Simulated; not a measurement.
What PBE and CCSD(T) cost for AlH2SO2

AlH2SO2 has 6 atoms, and is taken here with a charge of −1 and with spin multiplicity 1. A run at the CCSD(T)/def2-TZVPPD level (213 basis functions) finished in 86 s, on 2 threads of an Arm Neoverse V2.

Neighbour distances include: Al–S 2.33 Å, Al–O 1.80 Å, O–O 1.44 Å, S–H 1.34 Å. Single points, run with an electronic-structure code. Settings: def2-TZVPPD (213 functions). Hardware for each run: 2 threads of an Arm Neoverse V2.

Method     Energy (hartree)  Correlation energy (hartree)  HOMO–LUMO gap (eV)  Wall time  Notes
PBE-D4     −791.93944        –                             –                   2.8 s
r²SCAN-D4  −792.26024        –                             –                   6.0 s
B3LYP-D4   −792.43900        –                             –                   3.8 s
PBE0-D4    −791.97746        –                             3.97                3.8 s
ωB97M-V    −792.30980        –                             –                   12 s
CCSD(T)    −791.22808        −0.81320                      –                   86 s       12 frozen orbitals

With matching settings and hardware, r²SCAN-D4 took about 2.2 times as long as PBE-D4, ωB97M-V about 4.2 times and CCSD(T) about 31 times.

The CCSD(T) run was launched with:
    dft run in.yaml --threads 2 --pin off --events-out ev --progress --plain --max-ram 4352MiB

Each time is the wall time of a single run on a shared host, where other jobs can slow it. The times of the program are those of a development build of December 2026. Unless noted, its times include a search for a lower state from other starts. The results hold for the settings shown, and need not be converged.
